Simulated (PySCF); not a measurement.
# What revPBE and PBE0 cost for C2LaN2S2

C2LaN2S2 has 7 atoms, and is taken here with a charge of +1 and with spin multiplicity 1. A run at the PBE0 level (125 basis functions) finished in 8.0 s in PySCF, on 2 threads of an Intel Xeon Platinum 8488C (Sapphire Rapids), building on an earlier run. Every run below took under a minute.

Neighbour distances: La–N 2.21 Å, La–C 3.43 Å, C–S 1.56 Å, C–N 1.22 Å. Single points with forces, computed with PySCF 2.14.0. Settings: La lcecp-1-SVP with ECP46, N def2-SVP, C def2-SVP, S def2-SVP (125 functions); density fitting; started from an earlier run. Each run used 2 threads of an Intel Xeon Platinum 8488C (Sapphire Rapids).
- revPBE: 8.7 s; energy −1013.03363 hartree, HOMO–LUMO gap 2.39 eV
- TPSS: 12 s; energy −1013.26768 hartree, HOMO–LUMO gap 2.61 eV
- HF: 3.9 s; energy −1010.34025 hartree, HOMO–LUMO gap 8.24 eV
- PBE0: 8.0 s; energy −1012.66779 hartree, HOMO–LUMO gap 4.01 eV

No ratio to revPBE is drawn for TPSS or PBE0, because of a start from an earlier run.

The PBE0 run was launched with `OMP_NUM_THREADS=2 python run.py`.

Times are wall-clock times, each measured once on a host shared with other jobs, which makes it rough. The results hold for the settings shown, and need not be converged.
